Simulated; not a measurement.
What PBE and r²SCAN cost for La2InGe2

The system is a crystal of composition La2InGe2. A relaxation of cell and atoms at the r²SCAN level (10 atoms, 6×6×8 k mesh) finished in 4.7 min, on 4 threads of an Intel Xeon Platinum 8259CL (Cascade Lake). Every run below took under five minutes.

Starting cell: 10 atoms, space group P4/mbm, edges of 7.737, 7.737 and 4.429 Å, angles of 90°, 26.51 Å³ per atom. Relaxations of cell and atoms, run with an electronic-structure code. Settings: a 6×6×8 k mesh; no spin polarisation. Each one ran with 4 threads of an Intel Xeon Platinum 8259CL (Cascade Lake).

Method  Basis        Relaxed volume (Å³/atom)  Gap (eV)  Wall time  Notes
PBE     PAW, 420 eV  26.69                     none      2.5 min
PBEsol  PAW, 420 eV  25.30                     none      4.7 min    also fields on a grid
r²SCAN  PAW, 500 eV  26.52                     none      4.7 min    also fields on a grid

No ratio to PBE is drawn for r²SCAN, since the runs differ in settings.

The r²SCAN run was launched with:
    dft run input.yaml --threads 4 --pin off --max-ram 10240MiB --backend cpu --events-out ev --progress --plain --runs-dir out

Times are wall-clock times, each measured once on a host shared with other jobs, which makes it rough. The times of the program are those of a development build of December 2026. The results hold for the settings shown, and need not be converged.
